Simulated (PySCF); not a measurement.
# The cost of calculations on C6H11NO

C6H11NO (SMILES CC1(C(N)=O)CCC1) has 19 atoms, and is taken here as neutral and with spin multiplicity 1. A TDDFT calculation at the PBE0/def2-SVPD level (251 basis functions) took 81 s in PySCF, on 1 thread of an Arm Neoverse N1. Every run below took under five minutes.

Neighbour distances include: C–O 1.21 Å, C–N 1.35 Å, C–C 1.52 to 1.55 Å, N–H 1.00 to 1.01 Å. TDDFT calculations with polarisability, computed with PySCF 2.14.0 (with in-house routines). Settings: density fitting.

| Method | Basis | Lowest singlet excitation (eV) | HOMO–LUMO gap (eV) | Wall time | Hardware | Notes |
| --- | --- | --- | --- | --- | --- | --- |
| PBE0 | def2-SVPD (251 functions) | 5.69 | 7.67 | 81 s | 1 thread, Arm Neoverse N1 | 6 singlets and 2 triplets |
| mPW1PW91 | 3-21G (94 functions) | 5.83 | 8.15 | 9.0 s | 1 thread, AMD EPYC 7B13 (Zen 3) | 3 singlets and 2 triplets |

No ratio is drawn from the two times, since the runs differ in hardware and settings.

Each time is the wall time of a single run on a host shared with other jobs, which makes it rough. The results hold for the settings shown, and need not be converged.
